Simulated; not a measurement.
# AlH3OF2: results and run times by method

AlH3OF2 has 7 atoms, and is taken here as neutral and with spin multiplicity 1. A geometry optimisation at the B3LYP/def2-SVP level (75 basis functions) took 28 s, on 1 thread of an Arm Neoverse V2. Every run below took under a minute.

Neighbour distances at the start: Al–F 1.65 Å, Al–O 1.74 Å, O–H 0.96 Å, H–H 0.72 Å. No bond of normal length joins AlHOF2 and H2, which come within 2.22 Å. Geometry optimisation, computed with an electronic-structure code. Settings: def2-SVP (75 functions). B3LYP took 28 s on 1 thread of an Arm Neoverse V2. Result: energy −519.04498 hartree, dipole 2.47 D.

Neighbour distances at the start: Al–F 1.65 Å, Al–O 1.74 Å, O–H 0.96 Å, H–H 0.72 Å. No bond of normal length joins AlHOF2 and H2, which come within 2.22 Å. Geometry optimisation, run with an electronic-structure code. Settings: def2-SVP (75 functions). r²SCAN-D4 took 12 s on 2 threads of an Intel Xeon Platinum 8488C (Sapphire Rapids). Result: energy −518.87730 hartree, dipole 2.49 D.

The B3LYP run was launched with `dft run input.yaml --threads 1 --pin off --max-ram 2048MiB --backend cpu --events-out ev --progress --plain --runs-dir out`.

Times are wall-clock times, each measured once on a host shared with other jobs, which makes it rough. The times of the program are those of a development build of December 2026. Unless noted, its times include a search for a lower state from other starts. The results hold for the settings shown, and need not be converged.
